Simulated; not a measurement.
# Timings for C4H7BN2Si: r²SCAN, CCSD(T) and more

C4H7BN2Si (SMILES Bc1cc([SiH3])ncn1) has 15 atoms, and is taken here as neutral and with spin multiplicity 1. A run at the CCSD(T)/def2-SVP level (151 basis functions) took 29 s, on 2 threads of an Intel Xeon 6975P-C (Granite Rapids). Every run below took under a minute.

Neighbour distances include: Si–C 1.90 Å, C–N 1.33 to 1.36 Å, C–C 1.40 to 1.41 Å, B–C 1.56 Å. Single points, run with an electronic-structure code. Hardware for each run: 2 threads of an Intel Xeon 6975P-C (Granite Rapids).

| Method | Basis | Energy (hartree) | Correlation energy (hartree) | Wall time | Notes |
| --- | --- | --- | --- | --- | --- |
| MP2 | def2-TZVPP (357 functions) | −579.37503 | −1.23123 | 17 s | 12 frozen orbitals |
| CCSD(T) | def2-SVP (151 functions) | −578.82938 | −1.10960 | 29 s | 12 frozen orbitals |

No cost ratio is given, since the runs differ in settings.

Another geometry was used too. Neighbour distances include: Si–C 1.90 Å, C–N 1.31 to 1.35 Å, C–C 1.39 to 1.40 Å, B–C 1.56 Å. Single point, run with an electronic-structure code. Settings: def2-SVP (151 functions); no search from other starts. r²SCAN-D4 took 2.1 s on 2 threads of an Intel Xeon 6975P-C (Granite Rapids). Result: energy −579.92974 hartree, HOMO–LUMO gap 2.35 eV.

The CCSD(T)/def2-SVP run was launched with `dft run input.yaml --threads 2 --pin off --max-ram 5220MiB --events-out events.jsonl --progress --plain --runs-dir runs`.

Times are wall-clock times, each measured once on a host shared with other jobs, which makes it rough. The program was a development build of December 2026, and later builds may differ in speed. Unless noted, its times include a search for a lower state from other starts. The results hold for the settings shown, and need not be converged.
